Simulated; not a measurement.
# Timings for InAlSiH3O: HF and r²SCAN

InAlSiH3O has 7 atoms, and is taken here as neutral and with spin multiplicity 2. A run at the r²SCAN-D4/def2-SVP level (91 basis functions) took 5.7 s, on 2 threads of an Arm Neoverse V2.

Neighbour distances include: In–Al 3.02 Å, In–O 2.19 Å, Al–Si 2.60 Å, Si–O 1.63 Å. Single points, run with an electronic-structure code. Settings: unrestricted. Hardware for each run: 2 threads of an Arm Neoverse V2.
- r²SCAN-D4 (def2-SVP, 91 functions; no search from other starts; core potential): 5.7 s; energy −798.84344 hartree
- HF (STO-3G, 53 functions): 4.2 s; energy −6283.02887 hartree

No cost ratio is given, since the runs differ in settings.

The r²SCAN-D4/def2-SVP run was launched with `dft run input.yaml --threads 2 --pin off --max-ram 4350MiB --events-out events.jsonl --progress --plain --runs-dir runs`.

Each time is the wall time of a single run on a shared host, where other jobs can slow it. The program was a development build of December 2026, and later builds may differ in speed. Unless noted, its times include a search for a lower state from other starts. The results hold for the settings shown, and need not be converged.
